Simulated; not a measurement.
# What PBE and RPA@PBE cost for NaAu6

NaAu6 has 7 atoms, and is taken here with a charge of +1 and with spin multiplicity 1. A run at the RPA@PBE/def2-TZVP level (272 basis functions) finished in 32 s, on 4 threads of an Arm Neoverse V2, building on an earlier run. Every run below took under a minute.

Neighbour distances: Au–Au 2.63 to 2.85 Å, Na–Au 2.99 to 3.01 Å. Single points, run with an electronic-structure code. Settings: def2-TZVP (272 functions); no search from other starts; core potential; started from an earlier run. Each one ran with 4 threads of an Arm Neoverse V2.

| Method | Energy (hartree) | Correlation energy (hartree) | HOMO–LUMO gap (eV) | Wall time | Notes |
| --- | --- | --- | --- | --- | --- |
| PBE-D4 | −976.91269 | – | 2.49 | 9.0 s | also forces |
| revPBE-D4 | −977.25381 | – | 2.51 | 9.0 s |  |
| B97M-V | −976.63411 | – | 2.80 | 34 s |  |
| r²SCAN-D4 | −977.09076 | – | 2.76 | 19 s |  |
| HSE06-D4 | −976.62360 | – | 3.49 | 16 s |  |
| PBE0-D4 | −976.63012 | – | 4.20 | 17 s |  |
| MP2 | −973.43565 | −2.83562 | – | 18 s | 1 frozen orbital |
| RPA@PBE | −973.99761 | −3.55026 | – | 32 s | 1 frozen orbital |

No ratio to PBE-D4 is drawn for the higher levels, since the runs differ in settings.

The RPA@PBE run was launched with `dft run in.yaml --threads 4 --pin off --events-out ev --progress --plain --max-ram 4787MiB`.

Each time is the wall time of a single run on a host shared with other jobs, which makes it rough. The times of the program are those of a development build of December 2026. Results belong to these settings; their convergence is not shown here.
